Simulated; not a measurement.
# Timings for C5H8CuNSi: PBE, PBE0 and more

C5H8CuNSi has 16 atoms, and is taken here as neutral and with spin multiplicity 3, which need not be its ground state. A run at the PBE0-D4/def2-TZVP level (316 basis functions) finished in 72 s, on 4 threads of an Arm Neoverse V1. Every run below took under five minutes.

Neighbour distances include: Cu–Si 2.26 Å, Cu–N 1.95 Å, C–N 1.35 Å, C–C 1.40 Å. Single points, run with an electronic-structure code. Settings: def2-TZVP (316 functions); unrestricted; no search from other starts. Each one ran with 4 threads of an Arm Neoverse V1.
- PBE-D4 (started from an earlier run): 21 s; energy −2179.41796 hartree
- r²SCAN-D4 (started from an earlier run): 90 s; energy −2179.93331 hartree
- PBE0-D4: 72 s; energy −2179.44829 hartree

No ratio to PBE-D4 is drawn for r²SCAN-D4 or PBE0-D4, because of different settings or a start from an earlier run.

The PBE0-D4 run was launched with `dft run in.yaml --threads 4 --pin off --events-out ev --progress --plain --max-ram 4787MiB`.

Times are wall-clock times, each measured once on a host shared with other jobs, which makes it rough. The times of the program are those of a development build of December 2026. The results hold for the settings shown, and need not be converged.
